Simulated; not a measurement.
# How long does MP2 take for CHClF2?

CHClF2 has 5 atoms, and is taken here with a charge of +1 and with spin multiplicity 2. A run at the MP2/def2-QZVPP level (263 basis functions) finished in 35 s, on 4 threads of an Arm Neoverse V2. Every run below took under five minutes.

Neighbour distances: C–F 1.26 Å, C–H 1.09 Å. No bond of normal length joins CHF2 and Cl, which come within 2.29 Å. Single points, computed with an electronic-structure code. Settings: unrestricted. Hardware for each run: 4 threads of an Arm Neoverse V2.

| Method | Basis | Energy (hartree) | Correlation energy (hartree) | Wall time | Notes |
| --- | --- | --- | --- | --- | --- |
| LDA | def2-TZVPP | −695.16156 | – | 3.5 s |  |
| PBE-D4 | def2-TZVPP | −697.85811 | – | 7.1 s |  |
| r²SCAN-D4 | def2-TZVPP | −698.14251 | – | 33 s |  |
| B3LYP-D4 | def2-TZVPP | −698.29101 | – | 9.7 s |  |
| PBE0-D4 | def2-SVP (65 functions) | −697.44207 | – | 3.5 s |  |
| ωB97M-V | def2-TZVPP | −698.18645 | – | 22 s |  |
| B2PLYP | def2-TZVPP | −698.00482 | – | 8.9 s | 8 frozen orbitals |
| MP2 | def2-QZVPP (263 functions) | −697.44268 | −0.87268 | 35 s | 8 frozen orbitals |
| CCSD(T) | def2-TZVPP | −697.40258 | −0.85618 | 61 s | 8 frozen orbitals |

No ratio to PBE-D4/def2-TZVPP is drawn for the higher levels, because of different settings or searches for a lower state.

The MP2/def2-QZVPP run was launched with `dft run input.yaml --threads 4 --pin off --max-ram 10240MiB --backend cpu --events-out ev --progress --plain --runs-dir out`.

Times are wall-clock times, each measured once on a host shared with other jobs, which makes it rough. The program was a development build of December 2026, and later builds may differ in speed. Unless noted, its times include a search for a lower state from other starts. Results belong to these settings; their convergence is not shown here.
